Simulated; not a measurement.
What PBE and CCSD(T) cost for Rb4

Rb4 has 4 atoms, and is taken here with a charge of +1 and with spin multiplicity 2. A run at the CCSD(T)/def2-TZVP level (132 basis functions) took 3.5 min, on 2 threads of an Arm Neoverse V2, building on an earlier run. Every run below took under five minutes.

Neighbour distances: Rb–Rb 4.62 to 5.10 Å. Single points, computed with an electronic-structure code. Settings: def2-TZVP (132 functions); unrestricted; no search from other starts; core potential; started from an earlier run. Each one ran with 2 threads of an Arm Neoverse V2.

Method    Energy (hartree)  Correlation energy (hartree)  Wall time  Notes
BLYP      −96.12525         –                             16 s
PBE       −96.25305         –                             8.5 s
r²SCAN    −96.30546         –                             40 s       also forces
HF        −95.11242         –                             4.8 s
BHLYP     −96.07433         –                             19 s
PBE0      −96.25008         –                             18 s
ωB97X-V   −96.21252         –                             35 s
PBE-QIDH  −95.97660         –                             12 s       no frozen orbitals
RPA@PBE   −95.58974         −0.49261                      13 s       no frozen orbitals
CCSD(T)   −95.43856         −0.32612                      3.5 min    no frozen orbitals

No ratio to PBE is drawn for the higher levels, because of different settings or a start from an earlier run. ⟨S²⟩ of the unrestricted determinant reaches 1.12, against 0.75 for a pure spin state.

The CCSD(T) run was launched with:
    dft run in.yaml --threads 2 --pin off --events-out ev --progress --plain --max-ram 4352MiB

Each time is the wall time of a single run on a shared host, where other jobs can slow it. The program was a development build of December 2026, and later builds may differ in speed. The results hold for the settings shown, and need not be converged.
